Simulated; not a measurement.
The cost of calculations on C16H8HfN8O

C16H8HfN8O has 34 atoms, and is taken here as neutral and with spin multiplicity 1. A run at the RPA@PBE/def2-SVP level (422 basis functions) took 8.5 s, on one NVIDIA H100 GPU and 2 threads of an AMD EPYC 7R13 (Zen 3), building on an earlier run. Every run below took under a minute.

Neighbour distances include: Hf–O 1.80 Å, Hf–N 2.21 Å, C–N 1.34 to 1.38 Å, C–C 1.37 to 1.46 Å. Single points, run with an electronic-structure code. Settings: no search from other starts; core potential. Hardware for each run: one NVIDIA H100 GPU and 2 threads of an AMD EPYC 7R13 (Zen 3).

Method     Basis                       Energy (hartree)  Correlation energy (hartree)  HOMO–LUMO gap (eV)  Dipole (D)  Wall time  Notes
PBE-D4     def2-TZVP (863 functions)   −1175.17213       –                             1.47                –           4.8 s      density fitting; started from an earlier run
B97M-V     def2-TZVP (863 functions)   −1176.36997       –                             1.80                –           13 s       density fitting; started from an earlier run
r²SCAN-D4  def2-TZVP (863 functions)   −1175.84578       –                             1.68                5.61        8.1 s      density fitting; started from an earlier run; also forces
HSE06      def2-TZVPP (943 functions)  −1175.02977       –                             –                   5.78        14 s       density fitting; also forces
PBE0-D4    def2-TZVP (863 functions)   −1175.13047       –                             2.80                –           5.5 s      density fitting; started from an earlier run
PBE-QIDH   def2-TZVP (863 functions)   −1174.79401       –                             –                   –           12 s       25 frozen orbitals; density fitting; started from an earlier run
MP2        def2-SVP (422 functions)    −1171.54345       −3.79929                      –                   –           9.0 s      25 frozen orbitals; started from an earlier run
RPA@PBE    def2-SVP (422 functions)    −1173.10912       −5.59609                      –                   –           8.5 s      25 frozen orbitals; started from an earlier run

No ratio to PBE-D4/def2-TZVP is drawn for the higher levels, because of different settings or a start from an earlier run.

The RPA@PBE/def2-SVP run was launched with:
    dft run in.yaml --threads 2 --pin off --events-out ev --progress --plain --max-ram 22528MiB --backend cuda --devices 0, --max-vram 18GiB

Each time is the wall time of a single run on a shared host, where other jobs can slow it. Other jobs may have used the GPU too. The times of the program are those of a development build of December 2026. Results belong to these settings; their convergence is not shown here.
